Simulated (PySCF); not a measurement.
# What KT2 and PBE0 cost for C6H16N

C6H16N (SMILES C[NH2+]CC(C)(C)C) has 23 atoms, and is taken here with a charge of +1 and with spin multiplicity 1. A TDDFT calculation at the PBE0/def2-SVPD level (268 basis functions) needed 44 s in PySCF, on 1 thread of an AMD EPYC 7B13 (Zen 3).

Neighbour distances: C–N 1.47 to 1.49 Å, C–C 1.53 to 1.54 Å, N–H 1.03 Å, C–H 1.09 Å. TDDFT calculations with polarisability, computed with PySCF 2.14.0 (with in-house routines). Settings: density fitting. Each one ran with 1 thread of an AMD EPYC 7B13 (Zen 3).

| Method | Basis | Lowest singlet excitation (eV) | HOMO–LUMO gap (eV) | Wall time | Notes |
| --- | --- | --- | --- | --- | --- |
| KT2 | 6-31G-J (148 functions) | 7.23 | 7.21 | 42 s | 6 singlets; also fields on a grid |
| PBE0 | def2-SVPD (268 functions) | 8.08 | 9.12 | 44 s | 6 singlets and 2 triplets |

No ratio is drawn from the two times, since the runs differ in settings.

Times are wall-clock times, each measured once on a host shared with other jobs, which makes it rough. Results belong to these settings; their convergence is not shown here.
